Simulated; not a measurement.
# How long does MP2 take for C7H8O?

C7H8O has 16 atoms, and is taken here with a charge of +1 and with spin multiplicity 2. A run at the MP2/def2-QZVPP level (696 basis functions) finished in 33 s, on one NVIDIA H100 GPU and 2 threads of an AMD EPYC 7R13 (Zen 3). Every run below took under a minute.

Neighbour distances: C–O 1.36 Å, C–C 1.38 to 1.50 Å, O–H 0.96 Å, C–H 1.08 to 1.09 Å. Single points, run with an electronic-structure code. Settings: unrestricted. Each one ran with one NVIDIA H100 GPU and 2 threads of an AMD EPYC 7R13 (Zen 3).

| Method | Basis | Energy (hartree) | Correlation energy (hartree) | Wall time | Notes |
| --- | --- | --- | --- | --- | --- |
| PBE-D4 | def2-TZVPP (360 functions) | −346.20311 | – | 12 s |  |
| r²SCAN-D4 | def2-TZVPP (360 functions) | −346.43306 | – | 21 s |  |
| B3LYP-D4 | def2-TZVPP (360 functions) | −346.65241 | – | 16 s |  |
| PBE0-D4 | def2-TZVPP (360 functions) | −346.22642 | – | 14 s |  |
| ωB97M-V | def2-TZVPP (360 functions) | −346.48013 | – | 34 s |  |
| B2PLYP | def2-TZVPP (360 functions) | −346.32682 | – | 22 s | 8 frozen orbitals |
| MP2 | def2-TZVPP (360 functions) | −345.76248 | −1.29257 | 22 s | 8 frozen orbitals |
| MP2 | def2-QZVPP (696 functions) | −345.86429 | −1.37964 | 33 s | 8 frozen orbitals |

No ratio to PBE-D4/def2-TZVPP is drawn for the higher levels, because of different settings or searches for a lower state. ⟨S²⟩ of the unrestricted determinant reaches 0.95, against 0.75 for a pure spin state.

The MP2/def2-QZVPP run was launched with `dft run in.yaml --threads 2 --pin off --events-out ev --progress --plain --max-ram 32768MiB --backend cuda --devices 0, --max-vram 18GiB`.

Each time is the wall time of a single run on a shared host, where other jobs can slow it. Other jobs may have used the GPU too. The times of the program are those of a development build of December 2026. Unless noted, its times include a search for a lower state from other starts. Results belong to these settings; their convergence is not shown here.
